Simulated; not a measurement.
C12H22: results and run times by method

C12H22 (SMILES C1CCC(C2CCCCC2)CC1) has 34 atoms, and is taken here as neutral and with spin multiplicity 1. A run at the CCSD(T)/def2-TZVPP level (680 basis functions) needed 8.2 min, on one NVIDIA H100 GPU and 11 threads of an AMD EPYC 7R13 (Zen 3). Every run below took under ten minutes.

Neighbour distances: C–C 1.52 to 1.54 Å, C–H 1.09 to 1.10 Å. Single points, computed with an electronic-structure code.

Method     Basis                        Energy (hartree)  Correlation energy (hartree)  HOMO–LUMO gap (eV)  Dipole (D)  Wall time  Hardware                                             Notes
LDA        def2-TZVPP (680 functions)   −466.27945        –                             6.64                –           24 s       1 × NVIDIA H100 + 11 threads, AMD EPYC 7R13 (Zen 3)
revPBE-D4  def2-TZVPP (680 functions)   −470.65842        –                             6.83                –           20 s       1 × NVIDIA H100 + 11 threads, AMD EPYC 7R13 (Zen 3)
B97M-V     def2-TZVPP (680 functions)   −470.73912        –                             7.27                –           20 s       1 × NVIDIA H100 + 11 threads, AMD EPYC 7R13 (Zen 3)
r²SCAN-D4  def2-TZVPP (680 functions)   −470.42640        –                             7.64                0.03        20 s       1 × NVIDIA H100 + 11 threads, AMD EPYC 7R13 (Zen 3)  also forces
HF         STO-3G (82 functions)        −461.79539        –                             –                   0.03        1.3 s      11 threads, AMD EPYC 7R13 (Zen 3)                    also forces
HSE06-D4   def2-TZVPP (680 functions)   −470.13276        –                             8.09                –           34 s       1 × NVIDIA H100 + 11 threads, AMD EPYC 7R13 (Zen 3)
PBE0-D4    def2-TZVPP (680 functions)   −470.16520        –                             8.86                –           20 s       1 × NVIDIA H100 + 11 threads, AMD EPYC 7R13 (Zen 3)
ωB97X-V    def2-TZVPP (680 functions)   −470.60151        –                             13.05               –           22 s       1 × NVIDIA H100 + 11 threads, AMD EPYC 7R13 (Zen 3)
PBE-QIDH   def2-TZVPP (680 functions)   −470.08273        –                             –                   –           29 s       1 × NVIDIA H100 + 11 threads, AMD EPYC 7R13 (Zen 3)  12 frozen orbitals
MP2        def2-QZVPP (1344 functions)  −469.62242        −2.20347                      –                   –           88 s       1 × NVIDIA H100 + 11 threads, AMD EPYC 7R13 (Zen 3)  12 frozen orbitals
RPA@PBE    def2-TZVPP (680 functions)   −470.72842        −3.44174                      –                   –           24 s       1 × NVIDIA H100 + 11 threads, AMD EPYC 7R13 (Zen 3)  12 frozen orbitals
CCSD(T)    def2-TZVPP (680 functions)   −469.67515        −2.27713                      –                   –           8.2 min    1 × NVIDIA H100 + 11 threads, AMD EPYC 7R13 (Zen 3)  12 frozen orbitals

No ratio to LDA/def2-TZVPP is drawn for the higher levels, because of different settings or a GPU on a shared host. A busy host probably lengthened several of these runs.

The CCSD(T)/def2-TZVPP run was launched with:
    dft run in.yaml --threads 11 --pin off --events-out ev --progress --plain --max-ram 174080MiB --backend cuda --devices 0, --max-vram 75GiB

Each time is the wall time of a single run on a shared host, where other jobs can slow it. The times of the program are those of a development build of December 2026. Unless noted, its times include a search for a lower state from other starts. The results hold for the settings shown, and need not be converged.
